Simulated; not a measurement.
# CH5ClF2Si at 12 levels of theory: results, times and hardware

CH5ClF2Si has 10 atoms, and is taken here as neutral and with spin multiplicity 1. A run at the CCSD(T)/def2-TZVPP level (247 basis functions) finished in 20 s, on 8 threads of an Intel Xeon 6975P-C (Granite Rapids). Every run below took under a minute.

Neighbour distances include: Si–Cl 2.46 Å, Si–F 1.58 to 1.61 Å, Si–C 2.07 Å, Si–H 1.46 Å. The geometry comes from a search for a transition state. Single points, run with an electronic-structure code. Each run used 8 threads of an Intel Xeon 6975P-C (Granite Rapids).

| Method | Basis | Energy (hartree) | Correlation energy (hartree) | HOMO–LUMO gap (eV) | Wall time | Notes |
| --- | --- | --- | --- | --- | --- | --- |
| BLYP-D4 | def2-TZVPP (247 functions) | −990.67940 | – | – | 0.65 s |  |
| PBE-D4 | def2-TZVPP (247 functions) | −990.13685 | – | – | 0.65 s |  |
| B97M-V | def2-TZVPP (247 functions) | −990.45021 | – | – | 1.9 s |  |
| r²SCAN-D4 | def2-TZVPP (247 functions) | −990.55990 | – | – | 1.1 s |  |
| HF | STO-3G (38 functions) | −976.47931 | – | – | 0.10 s |  |
| B3LYP-D4 | def2-TZVPP (247 functions) | −990.76521 | – | – | 0.90 s |  |
| PBE0-D4 | def2-TZVPP (247 functions) | −990.20666 | – | 8.31 | 0.95 s |  |
| ωB97M-V | def2-TZVPP (247 functions) | −990.59341 | – | – | 2.0 s |  |
| B2PLYP | def2-TZVPP (247 functions) | −990.31808 | – | – | 1.6 s | 13 frozen orbitals |
| MP2 | def2-QZVPP (461 functions) | −989.44581 | −1.12434 | – | 6.0 s | 13 frozen orbitals |
| RPA@PBE | def2-TZVPP (247 functions) | −989.85586 | −1.63708 | – | 1.4 s | 13 frozen orbitals |
| CCSD(T) | def2-TZVPP (247 functions) | −989.39257 | −1.10532 | – | 20 s | 13 frozen orbitals |

With matching settings and hardware, B2PLYP/def2-TZVPP took about 0.82 times as long as B97M-V/def2-TZVPP, RPA@PBE/def2-TZVPP about 0.76 times and CCSD(T)/def2-TZVPP about 10 times. A ratio under one can come from fewer iterations or a quieter host. No ratio to B97M-V/def2-TZVPP is drawn for B3LYP-D4/def2-TZVPP, PBE0-D4/def2-TZVPP or MP2/def2-QZVPP, because of different settings or a very short run.

The CCSD(T)/def2-TZVPP run was launched with `dft run in.yaml --threads 8 --pin off --events-out ev --progress --plain --max-ram 19148MiB`.

Times are wall-clock times, each measured once on a shared host, where other jobs can slow it. The times of the program are those of a development build of December 2026. Unless noted, its times include a search for a lower state from other starts. Results belong to these settings; their convergence is not shown here.
